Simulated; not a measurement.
# What HF and r²SCAN cost for C2HAlNaO

C2HAlNaO (SMILES [Na][C]#C[O][AlH]) has 6 atoms, and is taken here as neutral and with spin multiplicity 2. A run at the r²SCAN-D4/def2-SVP level (80 basis functions) took 4.2 s, on 1 thread of an Arm Neoverse V2.

Neighbour distances include: Al–O 1.65 Å, Na–C 2.15 Å, C–O 1.32 Å, C–C 1.21 Å. Single points, run with an electronic-structure code. Settings: unrestricted. Each one ran with 1 thread of an Arm Neoverse V2.

| Method | Basis | Energy (hartree) | Wall time | Notes |
| --- | --- | --- | --- | --- |
| r²SCAN-D4 | def2-SVP (80 functions) | −556.27238 | 4.2 s | no search from other starts |
| HF | STO-3G (34 functions) | −547.95022 | 0.30 s |  |

No cost ratio is given, since the runs differ in settings.

The r²SCAN-D4/def2-SVP run was launched with `dft run input.yaml --threads 1 --pin off --max-ram 2610MiB --events-out events.jsonl --progress --plain --runs-dir runs`.

Times are wall-clock times, each measured once on a host shared with other jobs, which makes it rough. The program was a development build of December 2026, and later builds may differ in speed. Unless noted, its times include a search for a lower state from other starts. The results hold for the settings shown, and need not be converged.
